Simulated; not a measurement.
# MgPNHF: results and run times by method

MgPNHF (SMILES [F][Mg-]1[NH+]=[P]1) has 5 atoms, and is taken here as neutral and with spin multiplicity 1. A run at the CCSD(T)/def2-TZVPP level (150 basis functions) took 97 s, on 1 thread of an Intel Xeon at 2.5 GHz (Skylake/Cascade Lake). Every run below took under five minutes.

Neighbour distances include: Mg–P 2.49 Å, P–N 1.65 Å, Mg–F 1.77 Å, Mg–N 2.01 Å. Single points, computed with an electronic-structure code. Each one ran with 1 thread of an Intel Xeon at 2.5 GHz (Skylake/Cascade Lake).

| Method | Basis | Energy (hartree) | Correlation energy (hartree) | HOMO–LUMO gap (eV) | Dipole (D) | Wall time | Notes |
| --- | --- | --- | --- | --- | --- | --- | --- |
| PBE0 | def2-TZVPD (164 functions) | −696.37325 | – | 2.96 | 3.04 | 12 s | also forces |
| CCSD(T) | def2-TZVPP (150 functions) | −695.80126 | −0.84566 | – | – | 97 s | 8 frozen orbitals |

No cost ratio is given, since the runs differ in settings.

The CCSD(T)/def2-TZVPP run was launched with `dft run input.yaml --threads 1 --pin off --max-ram 2610MiB --events-out events.jsonl --progress --plain --runs-dir runs`.

Each time is the wall time of a single run on a shared host, where other jobs can slow it. The times of the program are those of a development build of December 2026. Unless noted, its times include a search for a lower state from other starts. The results hold for the settings shown, and need not be converged.
